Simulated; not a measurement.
# Timings for CHBFI: PBE, CCSD(T) and more

CHBFI has 5 atoms, and is taken here as neutral and with spin multiplicity 1. A run at the CCSD(T)/def2-TZVPP level (157 basis functions) finished in 22 s, on 2 threads of an Arm Neoverse V2. Every run below took under a minute.

Neighbour distances: C–I 2.10 Å, B–F 1.28 Å, B–C 1.38 Å, C–H 1.08 Å. Single points, computed with an electronic-structure code. Settings: def2-TZVPP (157 functions); core potential. Hardware for each run: 2 threads of an Arm Neoverse V2.

| Method | Energy (hartree) | Correlation energy (hartree) | HOMO–LUMO gap (eV) | Wall time | Notes |
| --- | --- | --- | --- | --- | --- |
| PBE-D4 | −460.96909 | – | – | 1.8 s |  |
| r²SCAN-D4 | −461.19605 | – | – | 3.6 s |  |
| B3LYP-D4 | −461.26916 | – | – | 2.4 s |  |
| PBE0-D4 | −460.99875 | – | 4.42 | 2.3 s |  |
| ωB97M-V | −461.09633 | – | – | 7.5 s |  |
| CCSD(T) | −460.28687 | −0.99987 | – | 22 s | 7 frozen orbitals |

At the same numerical settings on the same kind of machine, r²SCAN-D4 took about 2.0 times as long as PBE-D4, ωB97M-V about 4.3 times and CCSD(T) about 12 times.

The CCSD(T) run was launched with `dft run in.yaml --threads 2 --pin off --events-out ev --progress --plain --max-ram 4352MiB`.

Times are wall-clock times, each measured once on a host shared with other jobs, which makes it rough. The program was a development build of December 2026, and later builds may differ in speed. Unless noted, its times include a search for a lower state from other starts. Results belong to these settings; their convergence is not shown here.
